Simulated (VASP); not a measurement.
# How long does r²SCAN take for YbIBr?

The system is a slab of composition YbIBr. A run at the r²SCAN level (3 atoms, 9×9×1 k mesh) took 86 min in VASP, with 1 MPI rank on an Intel Xeon.

Cell: 3 atoms, edges of 4.142, 4.142 and 32.000 Å, angles of 90°, 90° and 120°. Single points with forces and stress, run with VASP 6.6.1. Settings: a 9×9×1 k mesh; no spin polarisation.
- PBE-D3(BJ) (plane waves to 520 eV with PAW (Br, I, Yb)): 8.5 min with 1 MPI rank on an AMD EPYC 9R45 (Zen 5); gap 0.67 eV, largest force 0.011 eV/Å
- r²SCAN (plane waves to 800 eV with PAW (Br, I, Yb)): 86 min with 1 MPI rank on an Intel Xeon; gap 0.75 eV, largest force 0.064 eV/Å

No ratio is drawn from the two times, since the runs differ in hardware and settings. The time of r²SCAN includes a first step with PBE, which took 35 min.

Each step of the r²SCAN run was launched with `mpirun -np 1 vasp_std > vasp.out`.

Times are wall-clock times, each measured once on a shared host, where other jobs can slow it. Gaps lie between the cell's highest filled and lowest empty level on the k mesh. The results hold for the settings shown, and need not be converged.
